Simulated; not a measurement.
# How long does CCSD(T) take for C2H8BNSi?

C2H8BNSi (SMILES CN1CB[SiH2]1) has 13 atoms, and is taken here as neutral and with spin multiplicity 1. A run at the CCSD(T)/def2-TZVPP level (278 basis functions) needed 3.8 min, on 4 threads of an Arm Neoverse V1. Every run below took under five minutes.

Neighbour distances include: Si–N 1.73 Å, B–Si 2.02 Å, C–N 1.43 to 1.46 Å, B–C 1.58 Å. Single points, run with an electronic-structure code. Each run used 4 threads of an Arm Neoverse V1.

| Method | Basis | Energy (hartree) | Correlation energy (hartree) | HOMO–LUMO gap (eV) | Dipole (D) | Wall time | Notes |
| --- | --- | --- | --- | --- | --- | --- | --- |
| PBE-D4 | def2-TZVPP (278 functions) | −449.77190 | – | 2.07 | 1.10 | 3.4 s | also forces |
| r²SCAN-D4 | def2-TZVPP (278 functions) | −450.01230 | – | 2.59 | 1.05 | 6.5 s | also forces |
| PBE0-D4 | def2-TZVPP (278 functions) | −449.82573 | – | 4.30 | – | 3.6 s |  |
| ωB97M-V | def2-TZVPP (278 functions) | −450.03310 | – | 8.54 | 0.97 | 15 s | also forces |
| ωB97X-V | def2-TZVPP (278 functions) | −450.05073 | – | 8.86 | – | 10 s |  |
| B2PLYP | def2-TZVPP (278 functions) | −449.86762 | – | – | – | 7.5 s | 9 frozen orbitals |
| MP2 | def2-QZVPP (538 functions) | −449.31593 | −0.81746 | – | – | 35 s | 9 frozen orbitals |
| CCSD(T) | def2-TZVPP (278 functions) | −449.33555 | −0.85368 | – | – | 3.8 min | 9 frozen orbitals |

With matching settings and hardware, r²SCAN-D4/def2-TZVPP took about 1.9 times as long as PBE-D4/def2-TZVPP, and ωB97M-V/def2-TZVPP about 4.5 times. No ratio to PBE-D4/def2-TZVPP is drawn for the other higher levels, since the runs differ in settings.

The CCSD(T)/def2-TZVPP run was launched with `dft run in.yaml --threads 4 --pin off --events-out ev --progress --plain --max-ram 10444MiB`.

Each time is the wall time of a single run on a host shared with other jobs, which makes it rough. The program was a development build of December 2026, and later builds may differ in speed. Unless noted, its times include a search for a lower state from other starts. Results belong to these settings; their convergence is not shown here.
